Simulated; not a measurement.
How long does CCSD(T) take for SiPHO2?

SiPHO2 (SMILES OP1#[Si]O1) has 5 atoms, and is taken here as neutral and with spin multiplicity 1. A run at the CCSD(T)/def2-TZVPP level (160 basis functions) finished in 47 s, on 1 thread of an Arm Neoverse V2. Every run below took under a minute.

Neighbour distances: Si–P 2.22 Å, P–O 1.66 to 1.73 Å, Si–O 1.65 Å, O–H 0.96 Å. Single points, run with an electronic-structure code. Each run used 1 thread of an Arm Neoverse V2.

Method     Basis                    Energy (hartree)  Wall time  Notes
r²SCAN-D4  def2-SVP (69 functions)  −781.45310        1.8 s      no search from other starts
HF         STO-3G (29 functions)    −770.73360        0.14 s

No ratio is drawn from the two times, since the runs differ in settings.

Another geometry was used too. Neighbour distances: Si–P 2.27 Å, P–O 1.68 to 1.77 Å, Si–O 1.68 Å, O–H 0.97 Å. Single point, computed with an electronic-structure code. Settings: def2-TZVPP (160 functions). CCSD(T) (12 frozen orbitals) took 47 s on 1 thread of an Arm Neoverse V2. Result: energy −780.84194 hartree, correlation energy −0.77098 hartree.

The CCSD(T)/def2-TZVPP run was launched with:
    dft run input.yaml --threads 1 --pin off --max-ram 2610MiB --events-out events.jsonl --progress --plain --runs-dir runs

Each time is the wall time of a single run on a host shared with other jobs, which makes it rough. The program was a development build of December 2026, and later builds may differ in speed. Unless noted, its times include a search for a lower state from other starts. The results hold for the settings shown, and need not be converged.
